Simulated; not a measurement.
# The cost of calculations on CH7GaO4

CH7GaO4 (SMILES OC[OH+][GaH-]([OH])[OH]) has 13 atoms, and is taken here as neutral and with spin multiplicity 1. A run at the r²SCAN-D4/def2-SVP level (137 basis functions) took 3.6 s, on 2 threads of an Arm Neoverse V2.

Neighbour distances include: Ga–O 1.75 to 2.17 Å, C–O 1.37 to 1.42 Å, Ga–H 1.51 Å, O–H 0.95 to 0.97 Å. Single points, computed with an electronic-structure code. Each run used 2 threads of an Arm Neoverse V2.

| Method | Basis | Energy (hartree) | HOMO–LUMO gap (eV) | Wall time | Notes |
| --- | --- | --- | --- | --- | --- |
| r²SCAN-D4 | def2-SVP (137 functions) | −2267.44290 | 6.94 | 3.6 s | no search from other starts |
| HF | STO-3G (50 functions) | −2237.74356 | – | 0.36 s |  |

No ratio is drawn from the two times, since the runs differ in settings.

The r²SCAN-D4/def2-SVP run was launched with `dft run input.yaml --threads 2 --pin off --max-ram 6090MiB --events-out events.jsonl --progress --plain --runs-dir runs`.

Times are wall-clock times, each measured once on a host shared with other jobs, which makes it rough. The program was a development build of December 2026, and later builds may differ in speed. Unless noted, its times include a search for a lower state from other starts. Results belong to these settings; their convergence is not shown here.
